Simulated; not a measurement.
# SnH3OCl3: results and run times by method

SnH3OCl3 has 8 atoms, and is taken here as neutral and with spin multiplicity 1. A geometry optimisation at the PBE0/def2-SVP level (109 basis functions) needed 86 s, on 2 threads of an Arm Neoverse V1. Every run below took under five minutes.

Neighbour distances at the start: Sn–Cl 2.32 to 2.38 Å, Sn–O 1.96 Å, O–H 0.96 Å, H–H 0.72 Å. No bond of normal length joins SnHOCl3 and H2, which come within 2.32 Å. Geometry optimisation, computed with an electronic-structure code. Settings: def2-SVP (109 functions); core potential. PBE0 took 86 s on 2 threads of an Arm Neoverse V1. Result: energy −1671.01037 hartree, dipole 1.43 D.

Neighbour distances at the start: Sn–Cl 2.34 to 2.36 Å, Sn–O 1.97 Å, O–H 0.98 Å, H–H 0.72 Å. No bond of normal length joins SnHOCl3 and H2, which come within 2.22 Å. Geometry optimisation, run with an electronic-structure code. Settings: def2-SVP (109 functions); core potential. PBE took 14 s on 4 threads of an Intel Xeon 6975P-C (Granite Rapids). Result: energy −1670.88725 hartree, dipole 1.43 D.

The PBE0 run was launched with `dft run input.yaml --threads 2 --pin off --max-ram 3072MiB --backend cpu --events-out ev --progress --plain --runs-dir out`.

Times are wall-clock times, each measured once on a shared host, where other jobs can slow it. The times of the program are those of a development build of December 2026. Unless noted, its times include a search for a lower state from other starts. The results hold for the settings shown, and need not be converged.
